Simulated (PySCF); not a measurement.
# C11H14 at 2 levels of theory: results, times and hardware

C11H14 (SMILES CC(C)c1ccc2c(c1)CC2) has 25 atoms, and is taken here as neutral and with spin multiplicity 1. A run at the B3LYP/6-31G* level (182 basis functions) took 49 s in PySCF, on 1 thread of an AMD EPYC. Every run below took under five minutes.

Neighbour distances: C–C 1.37 to 1.56 Å, C–H 1.08 to 1.10 Å. NMR calculation, run with PySCF 2.14.0 (with in-house routines). Settings: 6-31G* (182 functions); density fitting. ωB97X-D took 2.2 min on 1 thread of an AMD EPYC. Result: mean C shielding 113.4 ppm, mean H shielding 29.35 ppm, HOMO–LUMO gap 10.03 eV.

The geometry is the same as above. Single point, computed with PySCF 2.14.0 (with in-house routines). Settings: 6-31G* (182 functions); density fitting. B3LYP took 49 s on 1 thread of an AMD EPYC. Result: energy −427.56392 hartree, HOMO–LUMO gap 6.16 eV, dipole 0.22 D.

Times are wall-clock times, each measured once on a shared host, where other jobs can slow it. Results belong to these settings; their convergence is not shown here.
